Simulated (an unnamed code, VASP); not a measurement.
# In2Se2: results and run times by method

The system is a sheet of composition In2Se2. A run at the HSE06 level (4 atoms, 8×8×1 k mesh) needed 8.8 min in the unnamed code, on 8 threads of an Intel Xeon Platinum 8259CL (Cascade Lake).

Cell: 4 atoms, edges of 4.000, 4.000 and 34.560 Å, angles of 90°, 90° and 120°. Single points with analysis of states, run with the unnamed code. Settings: no spin polarisation. Each run used 8 threads of an Intel Xeon Platinum 8259CL (Cascade Lake).

| Method | Basis | k mesh | Gap (eV) | Wall time | Notes |
| --- | --- | --- | --- | --- | --- |
| PBE | PAW, 420 eV | 12×12×1 | 1.62 | 12 s | also fields on a grid |
| r²SCAN | PAW, 500 eV | 12×12×1 | 2.06 | 20 s |  |
| HSE06 | PAW, 420 eV | 8×8×1 | 2.43 | 8.8 min |  |

No ratio to PBE is drawn for r²SCAN or HSE06, since the runs differ in settings.

The cell is the same as above. Single points with forces and stress, computed with VASP 6.6.1. Settings: no spin polarisation. Each run used 1 MPI rank on an Intel Xeon.

| Method | Basis | k mesh | Gap (eV) | Largest force (eV/Å) | Notes |
| --- | --- | --- | --- | --- | --- |
| LDA | PAW (In_d, Se), 400 eV | 10×10×1 | 1.46 | 0.029 |  |
| r²SCAN | PAW (In_d, Se), 440 eV | 10×10×1 | 2.06 | 0.276 | also fields on a grid |
| HSE06 | PAW (In_d, Se), 400 eV | 6×6×1 | 2.42 | 0.201 | also fields on a grid |

Another structure of this composition, at the start: 4 atoms, edges of 4.050, 4.050 and 19.360 Å, angles of 90°, 90° and 120°. Relaxations of the atoms and part of the cell, computed with the unnamed code. Further output: fields on a grid. Settings: a 12×12×1 k mesh; no spin polarisation.

| Method | Basis | Gap (eV) | Wall time | Hardware |
| --- | --- | --- | --- | --- |
| LDA | PAW (an earlier set), 420 eV | 1.67 | 2.1 min | 4 threads, Arm Neoverse N1 |
| r²SCAN | PAW (an earlier set), 500 eV | 1.95 | 2.5 min | 4 threads, Intel Xeon Platinum 8375C (Ice Lake) |

No ratio is drawn from the two times, since the runs differ in hardware and settings.

The HSE06 (unnamed code) run was launched with `dft run input.yaml --threads 8 --pin off --max-ram 24576MiB --backend cpu --events-out ev --progress --plain --runs-dir out`.

Each time is the wall time of a single run on a host shared with other jobs, which makes it rough. The times of the unnamed code are those of a development build of December 2026. Gaps are read on the k mesh, which can miss the band edges. Results belong to these settings; their convergence is not shown here.
